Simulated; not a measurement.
HfOF2: results and run times by method

The system is a crystal of composition HfOF2. A run at the r²SCAN level (4 atoms, 6×6×6 k mesh) needed 10 s, on 1 thread of an Intel Xeon at 2.7 GHz, building on an earlier run.

Cell: 4 atoms, space group P4/mmm, edges of 4.192, 4.192 and 3.968 Å, angles of 90°, 17.44 Å³ per atom. Single points with analysis of states, computed with an electronic-structure code. Settings: a 6×6×6 k mesh; no spin polarisation; started from an earlier run. Each run used 1 thread of an Intel Xeon at 2.7 GHz.

Method  Basis        Gap (eV)  Wall time
PBE     PAW, 420 eV  3.75      5.1 s
r²SCAN  PAW, 500 eV  4.28      10 s

No ratio is drawn from the two times, since the runs differ in settings.

The r²SCAN run was launched with:
    dft run input.yaml --threads 1 --pin off --max-ram 2560MiB --backend cpu --events-out ev --progress --plain --runs-dir out

Times are wall-clock times, each measured once on a shared host, where other jobs can slow it. The times of the program are those of a development build of December 2026. Gaps are read on the k mesh, which can miss the band edges. The results hold for the settings shown, and need not be converged.
